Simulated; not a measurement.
# C12H16OTi at 9 levels of theory: results, times and hardware

C12H16OTi has 30 atoms, and is taken here as neutral and with spin multiplicity 1. A run at the CCSD(T)/def2-SVP level (293 basis functions) took 23 s, on one NVIDIA H100 GPU and 2 threads of an AMD EPYC 7R13 (Zen 3), building on an earlier run. Every run below took under a minute.

Neighbour distances include: Ti–O 1.82 Å, Ti–C 2.17 to 2.44 Å, C–O 1.38 Å, C–C 1.41 to 1.42 Å. Single points, run with an electronic-structure code. Settings: no search from other starts. Each one ran with one NVIDIA H100 GPU and 2 threads of an AMD EPYC 7R13 (Zen 3).

| Method | Basis | Energy (hartree) | Correlation energy (hartree) | HOMO–LUMO gap (eV) | Wall time | Notes |
| --- | --- | --- | --- | --- | --- | --- |
| PBE-D4 | def2-SVP (293 functions) | −1390.29274 | – | 3.01 | 8.0 s | started from an earlier run |
| r²SCAN-D4 | def2-TZVP (544 functions) | −1391.54502 | – | 3.29 | 8.0 s | density fitting; started from an earlier run |
| HF | 6-31G (176 functions) | −1386.71401 | – | 11.28 | 7.0 s |  |
| B3LYP-D4 | 6-31G (176 functions) | −1391.52407 | – | 4.67 | 9.0 s |  |
| PBE0-D4 | def2-SVP (293 functions) | −1390.35559 | – | 5.09 | 7.0 s | started from an earlier run |
| PBE-QIDH | def2-TZVP (544 functions) | −1390.79947 | – | – | 25 s | 18 frozen orbitals; density fitting; started from an earlier run; also forces |
| MP2 | def2-TZVP (544 functions) | −1389.83174 | −2.64618 | – | 11 s | 18 frozen orbitals; started from an earlier run |
| RPA@PBE | def2-TZVP (544 functions) | −1391.11256 | −4.10342 | – | 12 s | 18 frozen orbitals; started from an earlier run |
| CCSD(T) | def2-SVP (293 functions) | −1388.86078 | −2.37644 | – | 23 s | 18 frozen orbitals; started from an earlier run |

No ratio to PBE-D4/def2-SVP is drawn for the higher levels, because of different settings or a start from an earlier run. A busy host probably lengthened several of these runs.

The CCSD(T)/def2-SVP run was launched with `dft run in.yaml --threads 2 --pin off --events-out ev --progress --plain --max-ram 32768MiB --backend cuda --devices 0, --max-vram 18GiB`.

Each time is the wall time of a single run on a host shared with other jobs, which makes it rough. Other jobs may have used the GPU too. The times of the program are those of a development build of December 2026. Results belong to these settings; their convergence is not shown here.
